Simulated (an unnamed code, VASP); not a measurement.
# How long does B3LYP take for B2O3?

The system is a crystal of composition B2O3. A run at the B3LYP level (15 atoms, 6×6×2 k mesh) needed 16 s in the unnamed code, on 8 threads of an Intel Xeon Platinum 8175M (Skylake).

Cell: 15 atoms, space group P3_121, edges of 4.348, 4.348 and 8.366 Å, angles of 90°, 90° and 120°, 9.13 Å³ per atom. Single points, computed with the unnamed code. Settings: no spin polarisation.

| Method | Basis | k mesh | Gap (eV) | Wall time | Hardware | Notes |
| --- | --- | --- | --- | --- | --- | --- |
| PBE | PAW (an earlier set), 420 eV | 6×6×2 | 6.48 | 9.5 s | 8 threads, Intel Xeon Platinum 8488C (Sapphire Rapids) | also bands on a path |
| r²SCAN | PAW (an earlier set), 500 eV | 7×7×4 | 7.35 | 19 s | 8 threads, Intel Xeon Platinum 8488C (Sapphire Rapids) | also bands on a path |
| B3LYP | PAW (an earlier set), 420 eV | 6×6×2 | 8.76 | 16 s | 8 threads, Intel Xeon Platinum 8175M (Skylake) |  |
| HSE06 | PAW (an earlier set), 420 eV | 6×6×2 | 8.47 | 12 s | 8 threads, Intel Xeon Platinum 8488C (Sapphire Rapids) |  |
| PBE0 | PAW (an earlier set), 420 eV | 6×6×2 | 9.26 | 9.9 s | 8 threads, Intel Xeon Platinum 8488C (Sapphire Rapids) |  |

No ratio to PBE is drawn for the higher levels, since the runs differ in hardware or settings. From PBE to B3LYP the gap goes from 6.48 to 8.76 eV.

Starting cell: 15 atoms, edges of 4.336, 4.336 and 8.340 Å, angles of 90°, 90° and 120°, 9.05 Å³ per atom. Relaxations of cell and atoms, computed with the unnamed code. Settings: a 6×6×4 k mesh; no spin polarisation.

| Method | Basis | Relaxed volume (Å³/atom) | Gap (eV) | Wall time | Hardware |
| --- | --- | --- | --- | --- | --- |
| LDA | PAW, 420 eV | 8.57 | 6.39 | 18 s | 8 threads, Intel Xeon Platinum 8488C (Sapphire Rapids) |
| r²SCAN | PAW, 500 eV | 9.14 | 7.36 | 12 s | 8 threads, AMD EPYC 9R45 (Zen 5) |

No cost ratio is given, since the runs differ in hardware and settings.

Another cell: 15 atoms, space group P3_121, edges of 4.292, 4.292 and 8.256 Å, angles of 90°, 90° and 120°, 8.78 Å³ per atom. Single points with forces and stress, run with VASP 6.6.1. Settings: a 6×6×2 k mesh; no spin polarisation. Hardware for each run: one NVIDIA H100 GPU and 1 MPI rank on an AMD EPYC 7R13 (Zen 3).

| Method | Basis | Gap (eV) | Pressure (GPa) | Largest force (eV/Å) | Notes |
| --- | --- | --- | --- | --- | --- |
| LDA | PAW (B, O), 600 eV | 6.32 | −0.5 | 0.051 | also fields on a grid |
| HSE06 | PAW (B, O), 520 eV | 8.51 | 3.3 | 0.044 | PRECFOCK = Fast |

The B3LYP run was launched with `dft run input.yaml --threads 8 --pin off --max-ram 19783MiB --backend cpu --events-out ev --progress --plain --runs-dir out`.

Times are wall-clock times, each measured once on a shared host, where other jobs can slow it. Other jobs may have used the GPU too. The unnamed code was a development build of December 2026, and later builds may differ in speed. Gaps are read on the k mesh, which can miss the band edges. The results hold for the settings shown, and need not be converged.
